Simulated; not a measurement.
The cost of calculations on C5H6F2

C5H6F2 (SMILES FC1C=CCC1F) has 13 atoms, and is taken here as neutral and with spin multiplicity 1. A run at the CCSD(T)/def2-TZVPP level (301 basis functions) needed 16 min, on 4 threads of an Arm Neoverse V2.

Neighbour distances: C–F 1.39 Å, C–C 1.33 to 1.53 Å, C–H 1.08 to 1.09 Å. Single points, run with an electronic-structure code. Each run used 4 threads of an Arm Neoverse V2.

Method      Basis                       Energy (hartree)  Correlation energy (hartree)  HOMO–LUMO gap (eV)  Dipole (D)  Wall time  Notes
LDA         def2-TZVPP (301 functions)  −390.89923        –                             5.28                –           1.4 s
BLYP-D4     def2-TZVPP (301 functions)  −393.87564        –                             5.35                –           2.5 s
B97M-V      def2-TZVPP (301 functions)  −393.89917        –                             5.90                –           11 s
r²SCAN-D4   def2-TZVPP (301 functions)  −393.76649        –                             5.80                1.80        5.5 s      also forces
HSE06-D4    def2-TZVPP (301 functions)  −393.52867        –                             6.79                –           3.6 s
PBE0-D4     def2-TZVPP (301 functions)  −393.54864        –                             7.58                –           3.3 s
r²SCANh-D4  def2-TZVPP (301 functions)  −393.74802        –                             6.62                –           6.0 s
PBE-QIDH    def2-TZVPP (301 functions)  −393.48550        –                             –                   –           7.5 s      7 frozen orbitals
MP2         def2-QZVPP (579 functions)  −393.26535        −1.40261                      –                   –           34 s       7 frozen orbitals
RPA@PBE     def2-TZVPP (301 functions)  −393.82066        −2.04892                      –                   –           7.0 s      7 frozen orbitals
CCSD(T)     def2-TZVPP (301 functions)  −393.23685        −1.39093                      –                   –           16 min     7 frozen orbitals

On like hardware and at like settings, PBE-QIDH/def2-TZVPP took about 5.4 times as long as LDA/def2-TZVPP, RPA@PBE/def2-TZVPP about 5.0 times and CCSD(T)/def2-TZVPP about 700 times. No ratio to LDA/def2-TZVPP is drawn for r²SCAN-D4/def2-TZVPP or MP2/def2-QZVPP, since the runs differ in settings.

The CCSD(T)/def2-TZVPP run was launched with:
    dft run in.yaml --threads 4 --pin off --events-out ev --progress --plain --max-ram 11315MiB

Each time is the wall time of a single run on a host shared with other jobs, which makes it rough. The program was a development build of December 2026, and later builds may differ in speed. Unless noted, its times include a search for a lower state from other starts. Results belong to these settings; their convergence is not shown here.
